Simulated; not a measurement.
# Timings for C8H5N: r²SCAN, CCSD(T) and more

C8H5N (SMILES C#CC1=CC=CC1C#N) has 14 atoms, and is taken here as neutral and with spin multiplicity 1. A run at the CCSD(T)/def2-SVP level (151 basis functions) took 44 s, on 4 threads of an Arm Neoverse V1.

Neighbour distances: C–N 1.16 Å, C–C 1.21 to 1.52 Å, C–H 1.07 to 1.11 Å. Single points, run with an electronic-structure code. Hardware for each run: 4 threads of an Arm Neoverse V1.
- MP2 (def2-TZVPP, 349 functions; 9 frozen orbitals): 12 s; energy −361.73913 hartree, correlation energy −1.41733 hartree
- CCSD(T) (def2-SVP, 151 functions; 9 frozen orbitals): 44 s; energy −361.19314 hartree, correlation energy −1.27302 hartree

No ratio is drawn from the two times, since the runs differ in settings.

Another geometry was used too. Neighbour distances: C–N 1.14 Å, C–C 1.20 to 1.52 Å, C–H 1.05 to 1.10 Å. Single point, computed with an electronic-structure code. Settings: def2-SVP (151 functions); no search from other starts. r²SCAN-D4 took 2.1 s on 4 threads of an Arm Neoverse V1. Result: energy −361.99996 hartree.

The CCSD(T)/def2-SVP run was launched with `dft run input.yaml --threads 4 --pin off --max-ram 7830MiB --events-out events.jsonl --progress --plain --runs-dir runs`.

Each time is the wall time of a single run on a host shared with other jobs, which makes it rough. The times of the program are those of a development build of December 2026. Unless noted, its times include a search for a lower state from other starts. The results hold for the settings shown, and need not be converged.
